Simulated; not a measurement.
Timings for C2H5AlFN: PBE, CCSD(T) and more

C2H5AlFN (SMILES FC[N]1[CH2][AlH]1) has 10 atoms, and is taken here as neutral and with spin multiplicity 1. A run at the CCSD(T)/def2-TZVPP level (236 basis functions) took 84 s, on 4 threads of an Arm Neoverse V2. Every run below took under five minutes.

Neighbour distances include: Al–N 1.73 Å, Al–C 1.91 Å, C–F 1.40 Å, C–N 1.39 to 1.51 Å. Single points, computed with an electronic-structure code. Each one ran with 4 threads of an Arm Neoverse V2.

Method     Basis                       Energy (hartree)  Correlation energy (hartree)  HOMO–LUMO gap (eV)  Dipole (D)  Wall time  Notes
PBE-D4     def2-TZVPP (236 functions)  −475.90487        –                             3.76                2.60        1.9 s      also forces
r²SCAN-D4  def2-TZVPP (236 functions)  −476.15426        –                             4.30                2.75        3.6 s      also forces
PBE0-D4    def2-TZVPP (236 functions)  −475.93555        –                             5.75                –           2.1 s
ωB97M-V    def2-TZVPP (236 functions)  −476.20022        –                             9.60                2.94        8.0 s      also forces
ωB97X-V    def2-TZVPP (236 functions)  −476.18569        –                             9.98                –           5.5 s
B2PLYP     def2-TZVPP (236 functions)  −476.01482        –                             –                   –           3.9 s      9 frozen orbitals
MP2        def2-QZVPP (448 functions)  −475.45177        −0.93506                      –                   –           13 s       9 frozen orbitals
CCSD(T)    def2-TZVPP (236 functions)  −475.43237        −0.93342                      –                   –           84 s       9 frozen orbitals

On like hardware and at like settings, r²SCAN-D4/def2-TZVPP took about 2.0 times as long as PBE-D4/def2-TZVPP, and ωB97M-V/def2-TZVPP about 4.3 times. No ratio to PBE-D4/def2-TZVPP is drawn for the other higher levels, since the runs differ in settings.

The CCSD(T)/def2-TZVPP run was launched with:
    dft run in.yaml --threads 4 --pin off --events-out ev --progress --plain --max-ram 10444MiB

Each time is the wall time of a single run on a shared host, where other jobs can slow it. The program was a development build of December 2026, and later builds may differ in speed. Unless noted, its times include a search for a lower state from other starts. Results belong to these settings; their convergence is not shown here.
